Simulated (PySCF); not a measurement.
# C9H8O2Si: results and run times by method

C9H8O2Si (SMILES O=COc1cccc2c1C=C[SiH2]2) has 20 atoms, and is taken here as neutral and with spin multiplicity 1. An NMR calculation at the PBE0/pcSseg-1 level (251 basis functions) needed 84 s in PySCF, on 1 thread of an Arm Neoverse V2. Every run below took under five minutes.

Neighbour distances include: Si–C 1.87 to 1.88 Å, C–O 1.19 to 1.38 Å, C–C 1.35 to 1.47 Å, Si–H 1.49 to 1.50 Å. NMR calculations, computed with PySCF 2.14.0 (with in-house routines). Settings: density fitting. Each run used 1 thread of an Arm Neoverse V2.
- PBE (pcSseg-2, 551 functions): 4.6 min; mean C shielding 34.4 ppm, mean H shielding 24.08 ppm, HOMO–LUMO gap 3.32 eV
- PBE0 (pcSseg-1, 251 functions; continuum solvent, dimethylsulfoxide): 84 s; mean C shielding 41.2 ppm, mean H shielding 24.12 ppm, HOMO–LUMO gap 5.12 eV

No cost ratio is given, since the runs differ in settings.

Times are wall-clock times, each measured once on a host shared with other jobs, which makes it rough. Results belong to these settings; their convergence is not shown here.
